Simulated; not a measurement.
# The cost of calculations on In3PN2

The system is a crystal of composition In3PN2. A run at the HSE06 level (6 atoms, 6×6×6 k mesh) needed 8.5 min, on 4 threads of an Arm Neoverse V1. Every run below took under ten minutes.

Cell: 6 atoms, space group Imm2, edges of 6.494 Å, angles of 146.6°, 59.6° and 132.2°, 18.47 Å³ per atom. Single points with forces, stress and bands on a path, computed with an electronic-structure code. Settings: no spin polarisation. Each run used 4 threads of an Arm Neoverse V1.
- PBE (plane waves to 420 eV with PAW; 8×8×8 mesh; also fields on a grid): 19 s; no gap, pressure 2.9 GPa, largest force 0.043 eV/Å
- r²SCAN (plane waves to 500 eV with PAW; 8×8×8 mesh): 29 s; no gap, pressure 0.0 GPa, largest force 0.004 eV/Å
- HSE06 (plane waves to 420 eV with PAW; 6×6×6 mesh; also fields on a grid): 8.5 min; no gap, pressure −0.8 GPa, largest force 0.024 eV/Å

No ratio to PBE is drawn for r²SCAN or HSE06, since the runs differ in settings.

Starting cell: 6 atoms, space group Imm2, edges of 6.555 Å, angles of 146.6°, 59.7° and 132°, 19.02 Å³ per atom. Relaxation of cell and atoms, computed with an electronic-structure code. Settings: plane waves to 500 eV with PAW; an 8×8×8 k mesh; no spin polarisation. r²SCAN took 1.7 min on 4 threads of an Arm Neoverse V1. Result: relaxed volume 18.47 Å³/atom, no gap.

The HSE06 run was launched with `dft run input.yaml --threads 4 --pin off --max-ram 6451MiB --backend cpu --events-out ev --progress --plain --runs-dir out`.

Each time is the wall time of a single run on a host shared with other jobs, which makes it rough. The program was a development build of December 2026, and later builds may differ in speed. Results belong to these settings; their convergence is not shown here.
